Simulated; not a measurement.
# In16O24F: results and run times by method

The system is a supercell of composition In16O24F with a charge of −1 per cell. A run at the HSE06 level (41 atoms, 1×1×1 shifted k mesh) took 9.8 s, on one NVIDIA H100 GPU and 2 threads of an AMD EPYC 7R13 (Zen 3). Every run below took under ten seconds.

Cell: 41 atoms, edges of 8.910 Å, angles of 109.5°, 13.28 Å³ per atom. Single points with forces, computed with an electronic-structure code. Settings: no spin polarisation. Each one ran with one NVIDIA H100 GPU and 2 threads of an AMD EPYC 7R13 (Zen 3).

| Method | Basis | k mesh | Gap (eV) | Largest force (eV/Å) | Wall time |
| --- | --- | --- | --- | --- | --- |
| LDA | PAW (an earlier set), 420 eV | 1×1×1 shifted | 3.37 | 0.242 | 2.2 s |
| PBE | PAW (an earlier set), 420 eV | 2×2×2 shifted | 2.08 | 0.040 | 5.3 s |
| r²SCAN | PAW (an earlier set), 500 eV | 1×1×1 shifted | 3.97 | 0.219 | 2.6 s |
| HSE06 | PAW (an earlier set), 420 eV | 1×1×1 shifted | 4.99 | 0.277 | 9.8 s |

No ratio to PBE is drawn for r²SCAN or HSE06, since the runs differ in settings. From LDA to HSE06 the gap goes from 3.37 to 4.99 eV.

Times are wall-clock times, each measured once on a shared host, where other jobs can slow it. Other jobs may have used the GPU too. The times of the program are those of a development build of December 2026. Gaps lie between the cell's highest filled and lowest empty level on the k mesh. The 1×1×1 mesh is coarse, and a denser one would cost more. The results hold for the settings shown, and need not be converged.
